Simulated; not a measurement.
# What PBE and PBE0 cost for C4H12ClN

C4H12ClN (SMILES C[N+](C)(C)C.[Cl-]) has 18 atoms, and is taken here as neutral and with spin multiplicity 3, which need not be its ground state. A run at the PBE0-D4/def2-TZVP level (264 basis functions) finished in 31 s, on 4 threads of an Arm Neoverse V1. Every run below took under a minute.

Neighbour distances: C–N 1.49 to 1.51 Å, C–H 1.11 to 1.13 Å. No bond of normal length joins C4H12N and Cl, which come within 2.22 Å. Single points, computed with an electronic-structure code. Settings: def2-TZVP (264 functions); unrestricted; no search from other starts. Each one ran with 4 threads of an Arm Neoverse V1.
- PBE-D4 (started from an earlier run): 7.5 s; energy −673.99284 hartree
- PBE0-D4: 31 s; energy −674.05074 hartree

No cost ratio is given, since the runs differ in settings.

The PBE0-D4 run was launched with `dft run in.yaml --threads 4 --pin off --events-out ev --progress --plain --max-ram 4787MiB`.

Times are wall-clock times, each measured once on a host shared with other jobs, which makes it rough. The program was a development build of December 2026, and later builds may differ in speed. The results hold for the settings shown, and need not be converged.
